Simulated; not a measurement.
How long does B3LYP take for C3H7Al?

C3H7Al (SMILES C1[CH2][AlH][CH2]1) has 11 atoms, and is taken here as neutral and with spin multiplicity 1. A geometry optimisation at the B3LYP-D4/def2-SVP level (95 basis functions) needed 22 s, on 2 threads of an Intel Xeon Platinum 8488C (Sapphire Rapids).

Neighbour distances at the start: Al–C 1.98 to 2.03 Å, C–C 1.48 to 1.54 Å, Al–H 1.65 Å, C–H 1.04 to 1.17 Å. Geometry optimisations, computed with an electronic-structure code. Settings: def2-SVP (95 functions).

Method    Energy (hartree)  Dipole (D)  Wall time  Hardware                                                Notes
PBE-D4    −360.45533        0.13        18 s       2 threads, Arm Neoverse V2
B3LYP-D4  −360.79363        0.11        22 s       2 threads, Intel Xeon Platinum 8488C (Sapphire Rapids)  unrestricted

No ratio is drawn from the two times, since the runs differ in hardware and settings.

The B3LYP-D4 run was launched with:
    dft run input.yaml --threads 2 --pin off --max-ram 3072MiB --backend cpu --events-out ev --progress --plain --runs-dir out

Times are wall-clock times, each measured once on a host shared with other jobs, which makes it rough. The program was a development build of December 2026, and later builds may differ in speed. Unless noted, its times include a search for a lower state from other starts. Results belong to these settings; their convergence is not shown here.
